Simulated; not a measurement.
# What PBE and PBE0 cost for Al8P8H22

Al8P8H22 has 38 atoms, and is taken here with a charge of +1 and with spin multiplicity 2. A run at the PBE0-D4/def2-TZVP level (724 basis functions) took 11 s, on one NVIDIA H100 GPU and 2 threads of an AMD EPYC 7R13 (Zen 3). Every run below took under a minute.

Neighbour distances: Al–P 2.38 to 2.47 Å, P–H 1.42 Å, Al–H 1.59 to 1.60 Å. Single points, run with an electronic-structure code. Settings: def2-TZVP (724 functions); unrestricted; no search from other starts; density fitting. Hardware for each run: one NVIDIA H100 GPU and 2 threads of an AMD EPYC 7R13 (Zen 3).

| Method | Energy (hartree) | Wall time | Notes |
| --- | --- | --- | --- |
| PBE-D4 | −4681.43872 | 14 s | started from an earlier run |
| PBE0-D4 | −4681.87284 | 11 s |  |

No cost ratio is given, since the runs differ in settings.

The PBE0-D4 run was launched with `dft run in.yaml --threads 2 --pin off --events-out ev --progress --plain --max-ram 32768MiB --backend cuda --devices 0, --max-vram 18GiB`.

Each time is the wall time of a single run on a shared host, where other jobs can slow it. Other jobs may have used the GPU too. The times of the program are those of a development build of December 2026. Results belong to these settings; their convergence is not shown here.
